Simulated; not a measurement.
# The cost of calculations on CAlOTe

CAlOTe (SMILES [O-][C-]1[Al+][Te]1) has 4 atoms, and is taken here with a charge of −1 and with spin multiplicity 1. A run at the r²SCAN-D4/def2-SVPD level (102 basis functions) needed 2.9 s, on 1 thread of an Arm Neoverse V2. Every run below took under ten seconds.

Neighbour distances: Al–Te 2.64 Å, C–Te 2.23 Å, Al–C 2.00 Å, C–O 1.23 Å. Single points, computed with an electronic-structure code. Each run used 1 thread of an Arm Neoverse V2.

| Method | Basis | Energy (hartree) | Wall time | Notes |
| --- | --- | --- | --- | --- |
| r²SCAN-D4 | def2-SVPD (102 functions) | −623.70998 | 2.9 s | no search from other starts; core potential |
| HF | STO-3G (46 functions) | −6897.25018 | 0.38 s |  |

No ratio is drawn from the two times, since the runs differ in settings.

The r²SCAN-D4/def2-SVPD run was launched with `dft run input.yaml --threads 1 --pin off --max-ram 2610MiB --events-out events.jsonl --progress --plain --runs-dir runs`.

Each time is the wall time of a single run on a host shared with other jobs, which makes it rough. The program was a development build of December 2026, and later builds may differ in speed. Unless noted, its times include a search for a lower state from other starts. Results belong to these settings; their convergence is not shown here.
